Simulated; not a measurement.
# How long does CAM-B3LYP take for CH7ClSi?

CH7ClSi has 10 atoms, and is taken here as neutral and with spin multiplicity 1. A geometry optimisation at the CAM-B3LYP-D4/6-31G* level (67 basis functions) finished in 26 s, on 2 threads of an Arm Neoverse V1.

Neighbour distances at the start include: Si–Cl 2.11 Å, Si–C 1.86 Å, Si–H 1.48 Å, C–H 1.09 to 1.10 Å. No bond of normal length joins CH5ClSi and H2, which come within 2.46 Å. Geometry optimisation, computed with an electronic-structure code. Settings: 6-31G* (67 functions). CAM-B3LYP-D4 took 26 s on 2 threads of an Arm Neoverse V1. Result: energy −791.98638 hartree, dipole 2.34 D.

Neighbour distances at the start include: Si–Cl 2.11 Å, Si–C 1.87 Å, Si–H 1.48 to 1.49 Å, C–H 1.09 to 1.10 Å. No bond of normal length joins CH5ClSi and H2, which come within 2.34 Å. Geometry optimisation, computed with an electronic-structure code. Settings: 6-31G* (67 functions). r²SCAN took 27 s on 1 thread of an AMD EPYC 9R45 (Zen 5). Result: energy −791.90540 hartree, dipole 2.32 D.

The CAM-B3LYP-D4 run was launched with `dft run input.yaml --threads 2 --pin off --max-ram 3072MiB --backend cpu --events-out ev --progress --plain --runs-dir out`.

Each time is the wall time of a single run on a shared host, where other jobs can slow it. The program was a development build of December 2026, and later builds may differ in speed. Unless noted, its times include a search for a lower state from other starts. The results hold for the settings shown, and need not be converged.
